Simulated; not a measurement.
# Timings for GeSi2NH3: HF and r²SCAN

GeSi2NH3 (SMILES [N]1=[Ge]=[SiH][SiH2]1) has 7 atoms, and is taken here as neutral and with spin multiplicity 1. A run at the r²SCAN-D4/def2-SVP level (97 basis functions) finished in 6.9 s, on 1 thread of an Arm Neoverse N1. Every run below took under ten seconds.

Neighbour distances include: Ge–Si 2.66 Å, Ge–N 1.69 Å, Si–Si 2.32 Å, Si–N 1.72 Å. Single points, computed with an electronic-structure code. Each run used 1 thread of an Arm Neoverse N1.

| Method | Basis | Energy (hartree) | HOMO–LUMO gap (eV) | Wall time | Notes |
| --- | --- | --- | --- | --- | --- |
| r²SCAN-D4 | def2-SVP (97 functions) | −2711.93637 | 3.11 | 6.9 s | no search from other starts |
| HF | STO-3G (44 functions) | −2678.37803 | – | 0.75 s |  |

No cost ratio is given, since the runs differ in settings.

The r²SCAN-D4/def2-SVP run was launched with `dft run input.yaml --threads 1 --pin off --max-ram 2610MiB --events-out events.jsonl --progress --plain --runs-dir runs`.

Each time is the wall time of a single run on a shared host, where other jobs can slow it. The program was a development build of December 2026, and later builds may differ in speed. Unless noted, its times include a search for a lower state from other starts. Results belong to these settings; their convergence is not shown here.
